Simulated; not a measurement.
# How long does r²SCAN take for Ti16N16O?

The system is a supercell of composition Ti16N16O. A run at the r²SCAN level (33 atoms, 3×3×3 k mesh) took 29 s, on 8 threads of an Arm Neoverse V2. Every run below took under a minute.

Cell: 33 atoms, edges of 7.355 Å, angles of 109.5°, 9.28 Å³ per atom. Single points with forces, computed with an electronic-structure code. Settings: no spin polarisation. Each one ran with 8 threads of an Arm Neoverse V2.

| Method | Basis | k mesh | Gap (eV) | Largest force (eV/Å) | Wall time |
| --- | --- | --- | --- | --- | --- |
| PBE | PAW (an earlier set), 420 eV | 4×4×4 | none | 0.143 | 38 s |
| PBEsol | PAW (an earlier set), 420 eV | 3×3×3 | none | 0.063 | 15 s |
| r²SCAN | PAW (an earlier set), 500 eV | 3×3×3 | none | 0.198 | 29 s |

No ratio to PBE is drawn for r²SCAN, since the runs differ in settings.

The r²SCAN run was launched with `dft run input.yaml --threads 8 --pin off --max-ram 19783MiB --backend cpu --events-out ev --progress --plain --runs-dir out`.

Times are wall-clock times, each measured once on a host shared with other jobs, which makes it rough. The times of the program are those of a development build of December 2026. The results hold for the settings shown, and need not be converged.
